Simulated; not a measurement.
# C6H6OS at 3 levels of theory: results, times and hardware

C6H6OS (SMILES O=CC1=CC=C(S)C1) has 14 atoms, and is taken here as neutral and with spin multiplicity 1. A run at the CCSD(T)/def2-SVP level (146 basis functions) took 90 s, on 2 threads of an Arm Neoverse V1.

Neighbour distances include: C–S 1.74 Å, C–O 1.22 Å, C–C 1.37 to 1.50 Å, S–H 1.35 Å. Single points, run with an electronic-structure code. Hardware for each run: 2 threads of an Arm Neoverse V1.
- MP2 (def2-TZVPP, 343 functions; 12 frozen orbitals): 29 s; energy −704.53383 hartree, correlation energy −1.35416 hartree
- CCSD(T) (def2-SVP, 146 functions; 12 frozen orbitals): 90 s; energy −703.89346 hartree, correlation energy −1.19667 hartree

No ratio is drawn from the two times, since the runs differ in settings.

Another geometry was used too. Neighbour distances include: C–S 1.74 Å, C–O 1.21 Å, C–C 1.36 to 1.50 Å, S–H 1.33 Å. Single point, computed with an electronic-structure code. Settings: def2-SVP (146 functions); no search from other starts. r²SCAN-D4 took 5.1 s on 2 threads of an Arm Neoverse V1. Result: energy −705.07730 hartree, HOMO–LUMO gap 2.80 eV.

The CCSD(T)/def2-SVP run was launched with `dft run input.yaml --threads 2 --pin off --max-ram 5220MiB --events-out events.jsonl --progress --plain --runs-dir runs`.

Times are wall-clock times, each measured once on a host shared with other jobs, which makes it rough. The times of the program are those of a development build of December 2026. Unless noted, its times include a search for a lower state from other starts. Results belong to these settings; their convergence is not shown here.
